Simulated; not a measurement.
Mn3Cu: results and run times by method

The system is a crystal of composition Mn3Cu. A run at the r²SCAN level (4 atoms, 12×12×12 k mesh) needed 20 s, on 1 thread of an Intel Xeon at 2.7 GHz. Every run below took under a minute.

Cell: 4 atoms, space group Pm-3m, edges of 3.482 Å, angles of 90°, 10.56 Å³ per atom. Single points with forces and stress, computed with an electronic-structure code. Settings: a 12×12×12 k mesh; no spin polarisation.

Method  Basis        Gap (eV)  Pressure (GPa)  Wall time  Hardware
PBEsol  PAW, 420 eV  none      −0.9            4.0 s      1 thread, Intel Xeon 6975P-C (Granite Rapids)
r²SCAN  PAW, 500 eV  none      2.0             20 s       1 thread, Intel Xeon at 2.7 GHz

No cost ratio is given, since the runs differ in hardware and settings.

The r²SCAN run was launched with:
    dft run input.yaml --threads 1 --pin off --max-ram 2560MiB --backend cpu --events-out ev --progress --plain --runs-dir out

Times are wall-clock times, each measured once on a host shared with other jobs, which makes it rough. The program was a development build of December 2026, and later builds may differ in speed. The results hold for the settings shown, and need not be converged.
